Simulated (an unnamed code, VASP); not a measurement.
How long does HSE06 take for RhSb?

The system is a crystal of composition RhSb. A run at the HSE06 level (2 atoms, 6×6×6 k mesh) needed 26 s in the unnamed code, on 2 threads of an Arm Neoverse V2.

Cell: 2 atoms, space group F-43m, edges of 4.175 Å, angles of 60°, 25.73 Å³ per atom. Single points with forces and stress, run with the unnamed code. Settings: no spin polarisation. Each one ran with 2 threads of an Arm Neoverse V2.

Method  Basis        k mesh    Gap (eV)  Pressure (GPa)  Wall time  Notes
PBE     PAW, 420 eV  12×12×12  none      0.0             2.5 s
r²SCAN  PAW, 500 eV  12×12×12  none      −2.4            8.6 s      also populations and fields on a grid
HSE06   PAW, 420 eV  6×6×6     none      −3.7            26 s       also populations and fields on a grid

No ratio to PBE is drawn for r²SCAN or HSE06, since the runs differ in settings.

The cell is the same as above. Single points, run with VASP 6.6.1. Settings: no spin polarisation. Each run used 1 MPI rank on an Intel Xeon.

Method  Basis                    k mesh    Gap (eV)  Pressure (GPa)
PBE     PAW (Rh_pv, Sb), 500 eV  12×12×12  none      −0.3
r²SCAN  PAW (Rh_pv, Sb), 550 eV  12×12×12  none      −2.5
HSE06   PAW (Rh_pv, Sb), 400 eV  6×6×6     none      −4.9

The HSE06 (unnamed code) run was launched with:
    dft run input.yaml --threads 2 --pin off --max-ram 2662MiB --backend cpu --events-out ev --progress --plain --runs-dir out

Times are wall-clock times, each measured once on a host shared with other jobs, which makes it rough. The times of the unnamed code are those of a development build of December 2026. Results belong to these settings; their convergence is not shown here.
